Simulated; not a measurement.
# What PBE and HSE06 cost for NaAl47N47

The system is a supercell of composition NaAl47N47 with a charge of −1 per cell. A run at the HSE06 level (95 atoms, 1×1×1 shifted k mesh) finished in 16 s, on one NVIDIA H100 GPU and 4 threads of an AMD EPYC 7R13 (Zen 3), building on an earlier run. Every run below took under a minute.

Cell: 95 atoms, edges of 10.842, 10.842 and 10.035 Å, angles of 90°, 90° and 120°, 10.75 Å³ per atom. Single points with forces, run with an electronic-structure code. Settings: no spin polarisation. Hardware for each run: one NVIDIA H100 GPU and 4 threads of an AMD EPYC 7R13 (Zen 3).
- PBE (plane waves to 420 eV with PAW (an earlier set); 2×2×2 shifted mesh; started from an earlier run; also populations and analysis of states): 6.4 s; gap 3.31 eV, largest force 0.054 eV/Å
- r²SCAN (plane waves to 500 eV with PAW (an earlier set); 1×1×1 shifted mesh): 3.5 s; gap 3.77 eV, largest force 0.201 eV/Å
- HSE06 (plane waves to 420 eV with PAW (an earlier set); 1×1×1 shifted mesh; started from an earlier run; also populations and analysis of states): 16 s; gap 4.33 eV, largest force 0.256 eV/Å

No ratio to PBE is drawn for r²SCAN or HSE06, since the runs differ in settings.

Times are wall-clock times, each measured once on a shared host, where other jobs can slow it. Other jobs may have used the GPU too. The times of the program are those of a development build of December 2026. Gaps lie between the cell's highest filled and lowest empty level on the k mesh. The results hold for the settings shown, and need not be converged.
